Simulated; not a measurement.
# The cost of calculations on CH5SiSn

CH5SiSn has 8 atoms, and is taken here with a charge of +1 and with spin multiplicity 1. A run at the CCSD(T)/def2-TZVP level (148 basis functions) finished in 30 s, on 2 threads of an Arm Neoverse V1. Every run below took under a minute.

Neighbour distances: Sn–C 2.12 Å, Si–C 1.93 Å, Si–H 1.49 Å, C–H 1.11 Å. Single points, computed with an electronic-structure code. Settings: core potential. Each run used 2 threads of an Arm Neoverse V1.
- PBE0 (def2-TZVPD, 181 functions; also forces): 5.4 s; energy −544.48206 hartree, HOMO–LUMO gap 4.07 eV
- CCSD(T) (def2-TZVP, 148 functions; 10 frozen orbitals): 30 s; energy −543.45648 hartree, correlation energy −0.61677 hartree

No cost ratio is given, since the runs differ in settings.

Another geometry was used too. Neighbour distances: Sn–C 2.20 Å, Si–C 1.99 Å, Si–H 1.46 to 1.48 Å, C–H 1.11 Å. Single point, run with an electronic-structure code. Settings: def2-SVP (83 functions); no search from other starts; core potential. r²SCAN-D4 took 1.5 s on 2 threads of an Arm Neoverse V1. Result: energy −544.51776 hartree.

The CCSD(T)/def2-TZVP run was launched with `dft run input.yaml --threads 2 --pin off --max-ram 4350MiB --events-out events.jsonl --progress --plain --runs-dir runs`.

Each time is the wall time of a single run on a shared host, where other jobs can slow it. The program was a development build of December 2026, and later builds may differ in speed. Unless noted, its times include a search for a lower state from other starts. The results hold for the settings shown, and need not be converged.
